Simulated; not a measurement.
# Timings for SrIr2Si2: PBEsol and r²SCAN

The system is a crystal of composition SrIr2Si2. A relaxation of cell and atoms at the r²SCAN level (5 atoms, 8×8×8 k mesh) finished in 36 s, on 1 thread of an AMD EPYC 9R45 (Zen 5). Every run below took under five minutes.

Starting cell: 5 atoms, space group I4/mmm, edges of 5.766 Å, angles of 138.5°, 138.5° and 60.1°, 16.63 Å³ per atom. Relaxation of cell and atoms, run with an electronic-structure code. Settings: plane waves to 500 eV with PAW; an 8×8×8 k mesh; no spin polarisation. r²SCAN took 36 s on 1 thread of an AMD EPYC 9R45 (Zen 5). Result: relaxed volume 17.77 Å³/atom, no gap.

Starting cell: 5 atoms, space group I4/mmm, edges of 5.746 Å, angles of 138.7°, 138.7° and 59.9°, 16.39 Å³ per atom. Relaxation of cell and atoms, computed with an electronic-structure code. Settings: plane waves to 420 eV with PAW; an 8×8×8 k mesh; no spin polarisation. PBEsol took 1.8 min on 1 thread of an Arm Neoverse N1. Result: relaxed volume 17.36 Å³/atom, no gap.

The r²SCAN run was launched with `dft run input.yaml --threads 1 --pin off --max-ram 2560MiB --backend cpu --events-out ev --progress --plain --runs-dir out`.

Each time is the wall time of a single run on a host shared with other jobs, which makes it rough. The times of the program are those of a development build of December 2026. The results hold for the settings shown, and need not be converged.
